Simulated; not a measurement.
# C6H2N2O at 3 levels of theory: results, times and hardware

C6H2N2O (SMILES N#Cc1ccoc1C#N) has 11 atoms, and is taken here as neutral and with spin multiplicity 1. A run at the CCSD(T)/def2-SVP level (136 basis functions) took 2.2 min, on 2 threads of an AMD EPYC (Zen 3). Every run below took under five minutes.

Neighbour distances: C–O 1.34 Å, C–N 1.16 Å, C–C 1.36 to 1.43 Å, C–H 1.09 Å. Single points, run with an electronic-structure code. Hardware for each run: 2 threads of an AMD EPYC (Zen 3).
- MP2 (def2-TZVPP, 307 functions; 9 frozen orbitals): 47 s; energy −413.74498 hartree, correlation energy −1.51558 hartree
- CCSD(T) (def2-SVP, 136 functions; 9 frozen orbitals): 2.2 min; energy −413.07646 hartree, correlation energy −1.32115 hartree

No ratio is drawn from the two times, since the runs differ in settings.

Another geometry was used too. Neighbour distances: C–O 1.34 to 1.35 Å, C–N 1.15 Å, C–C 1.36 to 1.42 Å, C–H 1.07 Å. Single point, run with an electronic-structure code. Settings: def2-SVP (136 functions); no search from other starts. r²SCAN-D4 took 10 s on 2 threads of an AMD EPYC (Zen 3). Result: energy −413.96211 hartree, HOMO–LUMO gap 3.97 eV.

The CCSD(T)/def2-SVP run was launched with `dft run input.yaml --threads 2 --pin off --max-ram 5220MiB --events-out events.jsonl --progress --plain --runs-dir runs`.

Times are wall-clock times, each measured once on a shared host, where other jobs can slow it. The program was a development build of December 2026, and later builds may differ in speed. Unless noted, its times include a search for a lower state from other starts. The results hold for the settings shown, and need not be converged.
